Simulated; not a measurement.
How long does CCSD(T) take for GeSiH2BrF?

GeSiH2BrF (SMILES F[SiH2][Ge][Br]) has 6 atoms, and is taken here as neutral and with spin multiplicity 1. A run at the CCSD(T)/def2-SVP level (106 basis functions) needed 14 s, on 2 threads of an Intel Xeon at 2.7 GHz.

Neighbour distances: Ge–Br 2.36 Å, Ge–Si 2.47 Å, Si–F 1.64 Å, Si–H 1.50 Å. Single points, computed with an electronic-structure code. Each run used 2 threads of an Intel Xeon at 2.7 GHz.

Method   Basis                       Energy (hartree)  Correlation energy (hartree)  HOMO–LUMO gap (eV)  Dipole (D)  Wall time  Notes
PBE0     def2-TZVPD (212 functions)  −5041.06074       –                             3.24                1.05        11 s       also forces
MP2      def2-TZVPP (197 functions)  −5038.33263       −0.86762                      –                   –           7.2 s      24 frozen orbitals
CCSD(T)  def2-SVP (106 functions)    −5037.39900       −0.75324                      –                   –           14 s       24 frozen orbitals

No ratio to PBE0/def2-TZVPD is drawn for MP2/def2-TZVPP or CCSD(T)/def2-SVP, since the runs differ in settings.

Another geometry was used too. Neighbour distances: Ge–Br 2.35 Å, Ge–Si 2.45 Å, Si–F 1.63 Å, Si–H 1.47 Å. Single point, run with an electronic-structure code. Settings: def2-SVP (106 functions); no search from other starts. r²SCAN-D4 took 1.9 s on 2 threads of an Intel Xeon at 2.7 GHz. Result: energy −5040.94065 hartree.

The CCSD(T)/def2-SVP run was launched with:
    dft run input.yaml --threads 2 --pin off --max-ram 4350MiB --events-out events.jsonl --progress --plain --runs-dir runs

Times are wall-clock times, each measured once on a host shared with other jobs, which makes it rough. The program was a development build of December 2026, and later builds may differ in speed. Unless noted, its times include a search for a lower state from other starts. The results hold for the settings shown, and need not be converged.
